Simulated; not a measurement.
# What PBE and CCSD(T) cost for InH3O3

InH3O3 has 7 atoms, and is taken here as neutral and with spin multiplicity 1. A run at the CCSD(T)/def2-TZVPP level (185 basis functions) needed 72 s, on 4 threads of an Arm Neoverse V2, building on an earlier run.

Neighbour distances: In–O 1.99 to 2.03 Å, O–O 1.44 Å, In–H 1.70 Å, O–H 0.96 to 0.97 Å. Single points, run with an electronic-structure code. Settings: no search from other starts; core potential; started from an earlier run. Each run used 4 threads of an Arm Neoverse V2.
- PBE-D4 (def2-TZVP, 161 functions; also forces): 1.4 s; energy −417.41160 hartree, HOMO–LUMO gap 3.09 eV, dipole 1.38 D
- B97M-V (def2-TZVP, 161 functions): 4.3 s; energy −417.56514 hartree, HOMO–LUMO gap 3.64 eV
- r²SCAN-D4 (def2-TZVP, 161 functions): 2.4 s; energy −417.59696 hartree, HOMO–LUMO gap 3.69 eV
- PBE0-D4 (def2-TZVP, 161 functions): 1.7 s; energy −417.39325 hartree, HOMO–LUMO gap 5.66 eV
- r²SCANh-D4 (def2-TZVP, 161 functions): 2.7 s; energy −417.56420 hartree, HOMO–LUMO gap 4.64 eV
- CCSD(T) (def2-TZVPP, 185 functions; 7 frozen orbitals): 72 s; energy −416.60845 hartree, correlation energy −1.05541 hartree

No ratio to PBE-D4/def2-TZVP is drawn for the higher levels, since the runs differ in settings.

The CCSD(T)/def2-TZVPP run was launched with `dft run in.yaml --threads 4 --pin off --events-out ev --progress --plain --max-ram 3916MiB`.

Each time is the wall time of a single run on a host shared with other jobs, which makes it rough. The times of the program are those of a development build of December 2026. The results hold for the settings shown, and need not be converged.
